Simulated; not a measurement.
# How long does CCSD(T) take for C5H4FN3?

C5H4FN3 (SMILES C=Nc1cnc(F)cn1) has 13 atoms, and is taken here as neutral and with spin multiplicity 1. A run at the CCSD(T)/def2-SVP level (146 basis functions) finished in 50 s, on 4 threads of an Arm Neoverse V1. Every run below took under a minute.

Neighbour distances: C–F 1.33 Å, C–N 1.27 to 1.41 Å, C–C 1.41 Å, C–H 1.09 to 1.10 Å. Single points, computed with an electronic-structure code. Each run used 4 threads of an Arm Neoverse V1.
- MP2 (def2-TZVPP, 335 functions; 9 frozen orbitals): 12 s; energy −456.19693 hartree, correlation energy −1.60603 hartree
- CCSD(T) (def2-SVP, 146 functions; 9 frozen orbitals): 50 s; energy −455.44898 hartree, correlation energy −1.38453 hartree

No cost ratio is given, since the runs differ in settings.

Another geometry was used too. Neighbour distances: C–F 1.34 Å, C–N 1.26 to 1.37 Å, C–C 1.39 to 1.40 Å, C–H 1.08 to 1.09 Å. Single point, run with an electronic-structure code. Settings: def2-SVP (146 functions); no search from other starts. r²SCAN-D4 took 2.0 s on 4 threads of an Arm Neoverse V1. Result: energy −456.41729 hartree.

The CCSD(T)/def2-SVP run was launched with `dft run input.yaml --threads 4 --pin off --max-ram 7830MiB --events-out events.jsonl --progress --plain --runs-dir runs`.

Each time is the wall time of a single run on a host shared with other jobs, which makes it rough. The program was a development build of December 2026, and later builds may differ in speed. Unless noted, its times include a search for a lower state from other starts. Results belong to these settings; their convergence is not shown here.
